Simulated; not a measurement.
Cd36PS35: results and run times by method

The system is a supercell of composition Cd36PS35 with a charge of −1 per cell. A run at the HSE06 level (72 atoms, 1×1×1 shifted k mesh) needed 33 s, on one NVIDIA H100 GPU and 4 threads of an AMD EPYC 7R13 (Zen 3), building on an earlier run. Every run below took under a minute.

Cell: 72 atoms, edges of 12.492, 12.492 and 13.535 Å, angles of 90°, 90° and 120°, 25.40 Å³ per atom. Single points with forces, computed with an electronic-structure code. Settings: a 1×1×1 shifted k mesh; no spin polarisation. Hardware for each run: one NVIDIA H100 GPU and 4 threads of an AMD EPYC 7R13 (Zen 3).

Method  Basis                         Gap (eV)  Largest force (eV/Å)  Wall time  Notes
PBE     PAW (an earlier set), 420 eV  2.06      0.019                 3.2 s      started from an earlier run
r²SCAN  PAW (an earlier set), 500 eV  2.41      0.032                 5.3 s
HSE06   PAW (an earlier set), 420 eV  2.95      0.037                 33 s       started from an earlier run; also populations and analysis of states

No ratio to PBE is drawn for r²SCAN or HSE06, since the runs differ in settings. From PBE to HSE06 the gap goes from 2.06 to 2.95 eV.

Each time is the wall time of a single run on a host shared with other jobs, which makes it rough. Other jobs may have used the GPU too. The times of the program are those of a development build of December 2026. Gaps lie between the cell's highest filled and lowest empty level on the k mesh. The results hold for the settings shown, and need not be converged.
